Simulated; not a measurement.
# C5H5FOSe: results and run times by method

C5H5FOSe (SMILES OCc1c[se]c(F)c1) has 13 atoms, and is taken here as neutral and with spin multiplicity 1. A run at the r²SCAN-D4/def2-SVP level (155 basis functions) finished in 2.6 s, on 4 threads of an Arm Neoverse V1.

Neighbour distances include: C–Se 1.86 Å, C–F 1.33 Å, C–O 1.41 Å, C–C 1.35 to 1.50 Å. Single points, run with an electronic-structure code. Hardware for each run: 4 threads of an Arm Neoverse V1.

| Method | Basis | Energy (hartree) | Wall time | Notes |
| --- | --- | --- | --- | --- |
| r²SCAN-D4 | def2-SVP (155 functions) | −2769.35210 | 2.6 s | no search from other starts |
| HF | STO-3G (58 functions) | −2735.32713 | 0.32 s |  |

No ratio is drawn from the two times, since the runs differ in settings.

The r²SCAN-D4/def2-SVP run was launched with `dft run input.yaml --threads 4 --pin off --max-ram 7830MiB --events-out events.jsonl --progress --plain --runs-dir runs`.

Each time is the wall time of a single run on a host shared with other jobs, which makes it rough. The times of the program are those of a development build of December 2026. Unless noted, its times include a search for a lower state from other starts. Results belong to these settings; their convergence is not shown here.
